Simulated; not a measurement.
# Na3PS4: results and run times by method

The system is a crystal of composition Na3PS4. A relaxation of cell and atoms at the r²SCAN+rVV10 level (8 atoms, 6×6×6 k mesh) took 68 s, on 4 threads of an Intel Xeon 6975P-C (Granite Rapids). Every run below took under five minutes.

Starting cell: 8 atoms, space group I-42m, edges of 6.925 Å, angles of 127.2°, 127.2° and 77.9°, 25.52 Å³ per atom. Relaxation of cell and atoms, run with an electronic-structure code. Further output: fields on a grid. Settings: plane waves to 500 eV with PAW; a 6×6×6 k mesh; no spin polarisation. r²SCAN+rVV10 took 68 s on 4 threads of an Intel Xeon 6975P-C (Granite Rapids). Result: relaxed volume 25.10 Å³/atom, gap 3.34 eV.

Starting cell: 8 atoms, edges of 6.960, 6.904 and 6.836 Å, angles of 127.7°, 127.8° and 76.9°, 24.93 Å³ per atom. Relaxation of cell and atoms, computed with an electronic-structure code. Settings: plane waves to 420 eV with PAW; a 4×4×4 k mesh; no spin polarisation. PBEsol took 12 s on 4 threads of an Intel Xeon 6975P-C (Granite Rapids). Result: relaxed volume 25.53 Å³/atom, gap 2.74 eV.

The r²SCAN+rVV10 run was launched with `dft run input.yaml --threads 4 --pin off --max-ram 4608MiB --backend cpu --events-out ev --progress --plain --runs-dir out`.

Each time is the wall time of a single run on a shared host, where other jobs can slow it. The times of the program are those of a development build of December 2026. Gaps are read on the k mesh, which can miss the band edges. The results hold for the settings shown, and need not be converged.
